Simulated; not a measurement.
# Cu6SnO: results and run times by method

The system is a crystal of composition Cu6SnO. A run at the r²SCAN level (8 atoms, 6×6×8 k mesh) needed 56 s, on 1 thread of an Intel Xeon Platinum 8488C (Sapphire Rapids). Every run below took under five minutes.

Cell: 8 atoms, space group P3m1, edges of 5.388, 5.388 and 4.659 Å, angles of 90°, 90° and 120°, 14.64 Å³ per atom. Single points with forces and stress, computed with an electronic-structure code. Settings: a 6×6×8 k mesh; no spin polarisation. Hardware for each run: 1 thread of an Intel Xeon Platinum 8488C (Sapphire Rapids).

| Method | Basis | Gap (eV) | Pressure (GPa) | Largest force (eV/Å) | Wall time | Notes |
| --- | --- | --- | --- | --- | --- | --- |
| PBE | PAW, 420 eV | none | 0.0 | 0.011 | 3.3 min | also bands on a path, DOS, Bader charges, populations and fields on a grid |
| r²SCAN | PAW, 500 eV | none | −4.2 | 0.150 | 56 s |  |

No cost ratio is given, since the runs differ in settings.

The r²SCAN run was launched with `dft run input.yaml --threads 1 --pin off --max-ram 2560MiB --backend cpu --events-out ev --progress --plain --runs-dir out`.

Times are wall-clock times, each measured once on a host shared with other jobs, which makes it rough. The program was a development build of December 2026, and later builds may differ in speed. The results hold for the settings shown, and need not be converged.
